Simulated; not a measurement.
CH6BrNOSi: results and run times by method

CH6BrNOSi (SMILES NC[SiH](O)Br) has 11 atoms, and is taken here as neutral and with spin multiplicity 1. A run at the CCSD(T)/def2-TZVPP level (267 basis functions) took 3.6 s, on one NVIDIA H100 GPU and 2 threads of an AMD EPYC 7R13 (Zen 3). Every run below took under a minute.

Neighbour distances include: Si–Br 2.24 Å, Si–O 1.64 Å, Si–C 1.87 Å, C–N 1.46 Å. Single points, computed with an electronic-structure code.

Method     Basis                       Energy (hartree)  Correlation energy (hartree)  HOMO–LUMO gap (eV)  Dipole (D)  Wall time  Hardware                                            Notes
PBE-D4     def2-TZVPP (267 functions)  −3034.79394       –                             4.74                1.43        4.7 s      2 threads, AMD EPYC 7R13 (Zen 3)                    also forces
r²SCAN-D4  def2-TZVPP (267 functions)  −3035.39652       –                             5.51                1.50        8.5 s      2 threads, AMD EPYC 7R13 (Zen 3)                    also forces
B3LYP-D4   def2-TZVPP (267 functions)  −3035.59350       –                             6.47                1.55        10 s       2 threads, AMD EPYC 7R13 (Zen 3)                    also forces
PBE0-D4    def2-TZVPP (267 functions)  −3034.92231       –                             6.99                –           6.5 s      2 threads, AMD EPYC 7R13 (Zen 3)
ωB97M-V    def2-TZVPP (267 functions)  −3035.29638       –                             10.87               1.61        20 s       2 threads, AMD EPYC 7R13 (Zen 3)                    also forces
B2PLYP     def2-TZVPP (267 functions)  −3034.89307       –                             –                   –           12 s       2 threads, AMD EPYC 7R13 (Zen 3)                    17 frozen orbitals
MP2        def2-QZVPP (510 functions)  −3033.67834       −1.40041                      –                   –           4.2 s      1 × NVIDIA H100 + 2 threads, AMD EPYC 7R13 (Zen 3)  17 frozen orbitals
CCSD(T)    def2-TZVPP (267 functions)  −3033.30996       −1.09884                      –                   –           3.6 s      1 × NVIDIA H100 + 2 threads, AMD EPYC 7R13 (Zen 3)  17 frozen orbitals

With matching settings and hardware, r²SCAN-D4/def2-TZVPP took about 1.8 times as long as PBE-D4/def2-TZVPP, and ωB97M-V/def2-TZVPP about 4.3 times. No ratio to PBE-D4/def2-TZVPP is drawn for some of the others, since the runs differ in hardware or settings.

Neighbour distances at the start include: Si–Br 2.27 Å, Si–O 1.68 Å, Si–C 1.89 Å, C–N 1.47 Å. Geometry optimisation, computed with an electronic-structure code. Settings: def2-TZVP (214 functions). PBE0-D4 took 15 s on one NVIDIA H100 GPU and 2 threads of an AMD EPYC 7R13 (Zen 3). Result: energy −3034.91806 hartree, dipole 1.57 D.

The CCSD(T)/def2-TZVPP run was launched with:
    dft run in.yaml --threads 2 --pin off --events-out ev --progress --plain --max-ram 22528MiB --backend cuda --devices 0, --max-vram 18GiB

Times are wall-clock times, each measured once on a shared host, where other jobs can slow it. Other jobs may have used the GPU too. The times of the program are those of a development build of December 2026. Unless noted, its times include a search for a lower state from other starts. The results hold for the settings shown, and need not be converged.
